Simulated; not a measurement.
# The cost of calculations on C3H8SSi

C3H8SSi (SMILES [SiH3]CCC=S) has 13 atoms, and is taken here as neutral and with spin multiplicity 1. A run at the r²SCAN-D4/def2-SVP level (118 basis functions) took 2.4 s, on 2 threads of an Arm Neoverse V1. Every run below took under ten seconds.

Neighbour distances include: C–S 1.61 Å, Si–C 1.91 Å, C–C 1.48 to 1.53 Å, Si–H 1.46 Å. Single points, run with an electronic-structure code. Hardware for each run: 2 threads of an Arm Neoverse V1.
- r²SCAN-D4 (def2-SVP, 118 functions; no search from other starts): 2.4 s; energy −806.35328 hartree
- HF (STO-3G, 41 functions): 0.22 s; energy −795.61419 hartree

No cost ratio is given, since the runs differ in settings.

The r²SCAN-D4/def2-SVP run was launched with `dft run input.yaml --threads 2 --pin off --max-ram 4350MiB --events-out events.jsonl --progress --plain --runs-dir runs`.

Times are wall-clock times, each measured once on a host shared with other jobs, which makes it rough. The program was a development build of December 2026, and later builds may differ in speed. Unless noted, its times include a search for a lower state from other starts. Results belong to these settings; their convergence is not shown here.
